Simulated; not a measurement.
# The cost of calculations on C6H5Cl2N

C6H5Cl2N (SMILES N#CC(C#CCCl)CCl) has 14 atoms, and is taken here as neutral and with spin multiplicity 1. A run at the r²SCAN-D4/def2-SVP level (159 basis functions) finished in 2.5 s, on 4 threads of an Arm Neoverse V1. Every run below took under ten seconds.

Neighbour distances: C–Cl 1.79 to 1.80 Å, C–N 1.14 Å, C–C 1.20 to 1.54 Å, C–H 1.09 to 1.10 Å. Single points, computed with an electronic-structure code. Each run used 4 threads of an Arm Neoverse V1.
- r²SCAN-D4 (def2-SVP, 159 functions; no search from other starts): 2.5 s; energy −1205.97129 hartree
- HF (STO-3G, 58 functions): 0.26 s; energy −1190.14062 hartree

No ratio is drawn from the two times, since the runs differ in settings.

The r²SCAN-D4/def2-SVP run was launched with `dft run input.yaml --threads 4 --pin off --max-ram 7830MiB --events-out events.jsonl --progress --plain --runs-dir runs`.

Each time is the wall time of a single run on a shared host, where other jobs can slow it. The program was a development build of December 2026, and later builds may differ in speed. Unless noted, its times include a search for a lower state from other starts. Results belong to these settings; their convergence is not shown here.
